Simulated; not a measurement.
# How long does HSE06 take for MoGe15S32?

The system is a slab of composition MoGe15S32. A run at the HSE06 level (48 atoms, 1×1×1 k mesh) needed 14 min, on 7 threads of an Arm Neoverse V2.

Starting cell: 48 atoms, edges of 13.580, 13.580 and 18.000 Å, angles of 90°, 90° and 120°. Relaxation of the atoms, run with an electronic-structure code. Further output: populations. Settings: plane waves to 420 eV with PAW; a 1×1×1 k mesh; no spin polarisation. PBEsol took 4.0 min on 7 threads of an Arm Neoverse V2. Result: gap 0.57 eV.

Cell: 48 atoms, edges of 13.580, 13.580 and 18.000 Å, angles of 90°, 90° and 120°. Its atoms' positions may differ from those above. Single point with forces, populations and analysis of states, computed with an electronic-structure code. Settings: plane waves to 420 eV with PAW; a 1×1×1 k mesh; no spin polarisation. HSE06 took 14 min on 7 threads of an Arm Neoverse V2. Result: largest force 0.732 eV/Å.

At one k point in this cell, the results of HSE06 may be off. The forces show that the atoms are well away from equilibrium.

The HSE06 run was launched with `dft run in.yaml --threads 7 --pin off --max-ram 13300MiB --runs-dir r --events-out ev --progress --plain`.

Each time is the wall time of a single run on a shared host, where other jobs can slow it. The program was a development build of December 2026, and later builds may differ in speed. Gaps lie between the cell's highest filled and lowest empty level on the k mesh. Results belong to these settings; their convergence is not shown here.
